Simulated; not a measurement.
# What PBE and HSE06 cost for BAs

The system is a periodic cell of composition BAs. A run at the HSE06 level (54 atoms, 1×1×1 shifted k mesh) finished in 51 s, on one NVIDIA H100 GPU and 2 threads of an AMD EPYC 7R13 (Zen 3). Every run below took under a minute.

Cell: 54 atoms, space group F-43m, edges of 10.202 Å, angles of 60°, 13.90 Å³ per atom. Single points with forces and stress, run with an electronic-structure code. Settings: no spin polarisation. Each one ran with one NVIDIA H100 GPU and 2 threads of an AMD EPYC 7R13 (Zen 3).

| Method | Basis | k mesh | Gap (eV) | Pressure (GPa) | Largest force (eV/Å) | Wall time |
| --- | --- | --- | --- | --- | --- | --- |
| PBE | PAW (an earlier set), 420 eV | 2×2×2 shifted | 1.73 | 0.0 | 0.013 | 5.0 s |
| r²SCAN | PAW (an earlier set), 500 eV | 1×1×1 shifted | 1.97 | −1.1 | 0.086 | 7.8 s |
| HSE06 | PAW (an earlier set), 420 eV | 1×1×1 shifted | – | −2.2 | 0.107 | 51 s |

No ratio to PBE is drawn for r²SCAN or HSE06, since the runs differ in settings. At one k point in this cell, the results of HSE06 may be off.

Times are wall-clock times, each measured once on a host shared with other jobs, which makes it rough. Other jobs may have used the GPU too. The times of the program are those of a development build of December 2026. Gaps are read on the k mesh, which can miss the band edges. The 1×1×1 mesh is coarse, and a denser one would cost more. Results belong to these settings; their convergence is not shown here.
